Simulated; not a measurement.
# The cost of calculations on GaGeNH5Cl

GaGeNH5Cl (SMILES [NH2][Ga]([Cl])[GeH3]) has 9 atoms, and is taken here as neutral and with spin multiplicity 3, which need not be its ground state. A run at the PBE0/def2-TZVPD level (236 basis functions) needed 88 s, on 2 threads of an Intel Xeon 6975P-C (Granite Rapids).

Neighbour distances include: Ga–Ge 2.42 Å, Ga–Cl 2.17 Å, Ga–N 1.80 Å, Ge–H 1.54 Å. Single point, computed with an electronic-structure code. Settings: def2-TZVPD (236 functions); unrestricted. PBE0 took 88 s on 2 threads of an Intel Xeon 6975P-C (Granite Rapids). Result: energy −4519.03509 hartree.

Another geometry was used too. Neighbour distances include: Ga–Ge 2.42 Å, Ga–Cl 2.09 Å, Ga–N 1.83 Å, Ge–H 1.51 Å. Single point, computed with an electronic-structure code. Settings: def2-SVP (121 functions); unrestricted; no search from other starts. r²SCAN-D4 took 3.9 s on 2 threads of an Intel Xeon 6975P-C (Granite Rapids). Result: energy −4518.96406 hartree.

The PBE0/def2-TZVPD run was launched with `dft run input.yaml --threads 2 --pin off --max-ram 4350MiB --events-out events.jsonl --progress --plain --runs-dir runs`.

Times are wall-clock times, each measured once on a host shared with other jobs, which makes it rough. The times of the program are those of a development build of December 2026. Unless noted, its times include a search for a lower state from other starts. The results hold for the settings shown, and need not be converged.
